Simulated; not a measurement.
# How long does CCSD(T) take for CH2LiO?

CH2LiO (SMILES [Li][O][CH2]) has 5 atoms, and is taken here as neutral and with spin multiplicity 2. A run at the CCSD(T)/def2-TZVPP level (109 basis functions) took 16 s, on 2 threads of an Arm Neoverse V2. Every run below took under a minute.

Neighbour distances: C–O 1.31 Å, Li–O 1.60 Å, C–H 1.09 Å. Single points, run with an electronic-structure code. Settings: def2-TZVPP (109 functions); unrestricted. Each run used 2 threads of an Arm Neoverse V2.
- PBE-D4: 3.0 s; energy −121.92037 hartree
- r²SCAN-D4: 4.9 s; energy −122.00726 hartree
- B3LYP-D4: 2.7 s; energy −122.08860 hartree
- PBE0-D4: 2.6 s; energy −121.92381 hartree
- ωB97M-V: 6.5 s; energy −122.01928 hartree
- CCSD(T) (2 frozen orbitals): 16 s; energy −121.83494 hartree, correlation energy −0.46513 hartree

No ratio to PBE-D4 is drawn for the higher levels, because of different settings or searches for a lower state.

The CCSD(T) run was launched with `dft run in.yaml --threads 2 --pin off --events-out ev --progress --plain --max-ram 4352MiB`.

Times are wall-clock times, each measured once on a shared host, where other jobs can slow it. The program was a development build of December 2026, and later builds may differ in speed. Unless noted, its times include a search for a lower state from other starts. Results belong to these settings; their convergence is not shown here.
